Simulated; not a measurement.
# What PBE and RPA@PBE cost for C5H12MoO3

C5H12MoO3 has 21 atoms, and is taken here as neutral and with spin multiplicity 1. A run at the RPA@PBE/def2-TZVP level (360 basis functions) finished in 29 s, on 4 threads of an Arm Neoverse V1, building on an earlier run. Every run below took under a minute.

Neighbour distances include: Mo–O 1.88 Å, Mo–C 1.74 Å, C–O 1.40 Å, C–C 1.48 Å. Single points, run with an electronic-structure code. Settings: def2-TZVP (360 functions); no search from other starts; core potential; started from an earlier run. Hardware for each run: 4 threads of an Arm Neoverse V1.

| Method | Energy (hartree) | Correlation energy (hartree) | HOMO–LUMO gap (eV) | Dipole (D) | Wall time | Notes |
| --- | --- | --- | --- | --- | --- | --- |
| BLYP-D4 | −491.76341 | – | 4.04 | – | 8.0 s |  |
| PBE-D4 | −491.41996 | – | 4.09 | 2.19 | 9.0 s | also forces |
| r²SCAN-D4 | −491.68521 | – | 4.42 | – | 15 s |  |
| HF | −488.59718 | – | 11.66 | – | 10 s |  |
| B3LYP-D4 | −491.93039 | – | 5.71 | – | 14 s |  |
| PBE0-D4 | −491.37468 | – | 6.18 | – | 14 s |  |
| MP2 | −490.67903 | −2.08184 | – | – | 24 s | 8 frozen orbitals |
| RPA@PBE | −491.60588 | −3.14082 | – | – | 29 s | 8 frozen orbitals |

No ratio to PBE-D4 is drawn for the higher levels, since the runs differ in settings.

The RPA@PBE run was launched with `dft run in.yaml --threads 4 --pin off --events-out ev --progress --plain --max-ram 4787MiB`.

Times are wall-clock times, each measured once on a shared host, where other jobs can slow it. The program was a development build of December 2026, and later builds may differ in speed. The results hold for the settings shown, and need not be converged.
